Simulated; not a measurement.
# W25Se48: results and run times by method

The system is a supercell of composition W25Se48 with a charge of +4 per cell. A run at the HSE06 level (73 atoms, 1×1×1 shifted k mesh) finished in 78 s, on one NVIDIA H100 GPU and 4 threads of an AMD EPYC 7R13 (Zen 3), building on an earlier run.

Cell: 73 atoms, edges of 11.258, 11.258 and 12.826 Å, angles of 90°, 90° and 120°, 19.29 Å³ per atom. Single points with forces, computed with an electronic-structure code. Settings: no spin polarisation. Hardware for each run: one NVIDIA H100 GPU and 4 threads of an AMD EPYC 7R13 (Zen 3).

| Method | Basis | k mesh | Gap (eV) | Largest force (eV/Å) | Wall time | Notes |
| --- | --- | --- | --- | --- | --- | --- |
| PBE | PAW (an earlier set), 420 eV | 2×2×2 shifted | 0.10 | 0.189 | 20 s | started from an earlier run; also populations and analysis of states |
| r²SCAN | PAW (an earlier set), 500 eV | 2×2×2 shifted | 0.27 | 0.387 | 13 s |  |
| HSE06 | PAW (an earlier set), 420 eV | 1×1×1 shifted | 0.93 | 0.575 | 78 s | started from an earlier run; also populations and analysis of states |

No ratio to PBE is drawn for r²SCAN or HSE06, since the runs differ in settings.

Each time is the wall time of a single run on a host shared with other jobs, which makes it rough. Other jobs may have used the GPU too. The program was a development build of December 2026, and later builds may differ in speed. Gaps lie between the cell's highest filled and lowest empty level on the k mesh. The results hold for the settings shown, and need not be converged.
